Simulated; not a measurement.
BSiH3BrF: results and run times by method

BSiH3BrF (SMILES FB([SiH3])Br) has 7 atoms, and is taken here as neutral and with spin multiplicity 1. A run at the CCSD(T)/def2-TZVPP level (194 basis functions) finished in 31 s, on 2 threads of an Intel Xeon 6975P-C (Granite Rapids). Every run below took under a minute.

Neighbour distances: B–Br 1.92 Å, B–Si 2.03 Å, B–F 1.31 Å, Si–H 1.49 Å. Single points, run with an electronic-structure code. Each one ran with 2 threads of an Intel Xeon 6975P-C (Granite Rapids).

Method      Basis                       Energy (hartree)  Correlation energy (hartree)  HOMO–LUMO gap (eV)  Dipole (D)  Wall time  Notes
LDA         def2-TZVPP (194 functions)  −2984.62653       –                             4.29                –           0.80 s
revPBE-D4   def2-TZVPP (194 functions)  −2989.97315       –                             4.43                –           1.2 s
B97M-V      def2-TZVPP (194 functions)  −2989.72231       –                             4.96                –           4.5 s
r²SCAN-D4   def2-TZVPP (194 functions)  −2990.18451       –                             4.91                0.72        2.6 s      also forces
HSE06-D4    def2-TZVPP (194 functions)  −2989.72649       –                             5.76                –           2.5 s
PBE0-D4     def2-TZVPP (194 functions)  −2989.73487       –                             6.54                –           1.9 s
r²SCANh-D4  def2-TZVPP (194 functions)  −2990.17643       –                             5.70                –           3.4 s
PBE-QIDH    def2-TZVPP (194 functions)  −2989.32068       –                             –                   –           3.7 s      16 frozen orbitals
MP2         def2-QZVPP (363 functions)  −2988.53029       −1.10186                      –                   –           14 s       16 frozen orbitals
RPA@PBE     def2-TZVPP (194 functions)  −2988.50667       −1.19994                      –                   –           3.0 s      16 frozen orbitals
CCSD(T)     def2-TZVPP (194 functions)  −2988.16774       −0.80301                      –                   –           31 s       16 frozen orbitals

With matching settings and hardware, PBE-QIDH/def2-TZVPP took about 3.1 times as long as revPBE-D4/def2-TZVPP, RPA@PBE/def2-TZVPP about 2.5 times and CCSD(T)/def2-TZVPP about 26 times. No ratio to revPBE-D4/def2-TZVPP is drawn for r²SCAN-D4/def2-TZVPP or MP2/def2-QZVPP, since the runs differ in settings.

The CCSD(T)/def2-TZVPP run was launched with:
    dft run in.yaml --threads 2 --pin off --events-out ev --progress --plain --max-ram 4352MiB

Each time is the wall time of a single run on a shared host, where other jobs can slow it. The program was a development build of December 2026, and later builds may differ in speed. Unless noted, its times include a search for a lower state from other starts. Results belong to these settings; their convergence is not shown here.
